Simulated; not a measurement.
# CdSeO3: results and run times by method

The system is a periodic cell of composition CdSeO3. A run at the r²SCAN level (40 atoms, 4×2×3 k mesh) took 8.4 min, on 1 thread of an Arm Neoverse V2. Every run below took under ten minutes.

Cell: 40 atoms, space group P2_1/c, edges of 5.760, 12.934 and 8.662 Å, angles of 90°, 101.4° and 90°, 15.81 Å³ per atom. Single points with forces, stress, populations, fields on a grid and field gradients, computed with an electronic-structure code. Settings: a 4×2×3 k mesh; no spin polarisation. Each one ran with 1 thread of an Arm Neoverse V2.

| Method | Basis | Gap (eV) | Pressure (GPa) | Largest force (eV/Å) | Wall time |
| --- | --- | --- | --- | --- | --- |
| PBE | PAW, 420 eV | 3.66 | 3.8 | 0.514 | 4.8 min |
| r²SCAN | PAW, 500 eV | 4.15 | −0.9 | 0.304 | 8.4 min |

No cost ratio is given, since the runs differ in settings.

The r²SCAN run was launched with `dft run input.yaml --threads 1 --pin off --max-ram 3072MiB --backend cpu --events-out ev --progress --plain --runs-dir out`.

Each time is the wall time of a single run on a host shared with other jobs, which makes it rough. The times of the program are those of a development build of December 2026. Gaps are read on the k mesh, which can miss the band edges. Results belong to these settings; their convergence is not shown here.
